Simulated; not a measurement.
# Timings for Mo31CuHS64: PBE, HSE06 and more

The system is a supercell of composition Mo31CuHS64. A run at the HSE06 level (97 atoms, 1×1×1 shifted k mesh) finished in 48 s, on one NVIDIA H100 GPU and 4 threads of an AMD EPYC 7R13 (Zen 3), building on an earlier run. Every run below took under a minute.

Cell: 97 atoms, edges of 12.489, 12.489 and 12.083 Å, angles of 90°, 90° and 120°, 16.83 Å³ per atom. Single points with forces, computed with an electronic-structure code. Settings: no spin polarisation. Each run used one NVIDIA H100 GPU and 4 threads of an AMD EPYC 7R13 (Zen 3).
- PBE (plane waves to 420 eV with PAW (an earlier set); 2×2×2 shifted mesh; started from an earlier run; also populations and analysis of states): 18 s; gap 0.26 eV, largest force 0.118 eV/Å
- r²SCAN (plane waves to 500 eV with PAW (an earlier set); 1×1×1 shifted mesh): 5.1 s; gap 0.32 eV, largest force 0.358 eV/Å
- HSE06 (plane waves to 420 eV with PAW (an earlier set); 1×1×1 shifted mesh; started from an earlier run; also populations and analysis of states): 48 s; gap 0.71 eV, largest force 0.636 eV/Å

No ratio to PBE is drawn for r²SCAN or HSE06, since the runs differ in settings.

Each time is the wall time of a single run on a shared host, where other jobs can slow it. Other jobs may have used the GPU too. The times of the program are those of a development build of December 2026. Gaps lie between the cell's highest filled and lowest empty level on the k mesh. Results belong to these settings; their convergence is not shown here.
